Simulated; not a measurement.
# CH4Be: results and run times by method

CH4Be has 6 atoms, and is taken here as neutral and with spin multiplicity 1. A run at the r²SCAN-D4/def2-SVP level (43 basis functions) needed 0.93 s, on 1 thread of an Arm Neoverse V1. Every run below took under ten seconds.

Neighbour distances: Be–C 2.12 Å, C–H 1.08 to 1.09 Å. Single points, computed with an electronic-structure code. Each one ran with 1 thread of an Arm Neoverse V1.
- r²SCAN-D4 (def2-SVP, 43 functions; no search from other starts): 0.93 s; energy −55.04864 hartree
- HF (STO-3G, 14 functions): 0.06 s; energy −54.01599 hartree

No cost ratio is given, since the runs differ in settings.

The r²SCAN-D4/def2-SVP run was launched with `dft run input.yaml --threads 1 --pin off --max-ram 2610MiB --events-out events.jsonl --progress --plain --runs-dir runs`.

Each time is the wall time of a single run on a host shared with other jobs, which makes it rough. The program was a development build of December 2026, and later builds may differ in speed. Unless noted, its times include a search for a lower state from other starts. Results belong to these settings; their convergence is not shown here.
